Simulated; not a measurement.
Hf7RuO16: results and run times by method

The system is a supercell of composition Hf7RuO16 with a charge of −1 per cell. A run at the HSE06 level (24 atoms, 1×1×1 shifted k mesh) took 76 s, on one NVIDIA H100 GPU and 2 threads of an AMD EPYC 7R13 (Zen 3), building on an earlier run. Every run below took under five minutes.

Cell: 24 atoms, edges of 7.471, 6.784 and 7.336 Å, angles of 63.8°, 65.7° and 61.7°, 11.83 Å³ per atom. Single points with forces, computed with an electronic-structure code. Settings: a 1×1×1 shifted k mesh; spin-polarised; total moment held. Each one ran with one NVIDIA H100 GPU and 2 threads of an AMD EPYC 7R13 (Zen 3).

Method  Basis                         Gap (eV)  Largest force (eV/Å)  Net moment (μB)  Wall time  Notes
PBE     PAW (an earlier set), 550 eV  0.54      0.023                 1.00             5.6 s
r²SCAN  PAW (an earlier set), 500 eV  1.16      0.183                 1.00             15 s
HSE06   PAW (an earlier set), 420 eV  2.80      0.387                 1.00             76 s       started from an earlier run; also populations, field gradients and analysis of states

No ratio to PBE is drawn for r²SCAN or HSE06, since the runs differ in settings.

Each time is the wall time of a single run on a host shared with other jobs, which makes it rough. Other jobs may have used the GPU too. The times of the program are those of a development build of December 2026. With spin, its times can include a search for a lower state. Gaps lie between the cell's highest filled and lowest empty level on the k mesh. The 1×1×1 mesh is coarse, and a denser one would cost more. Results belong to these settings; their convergence is not shown here.
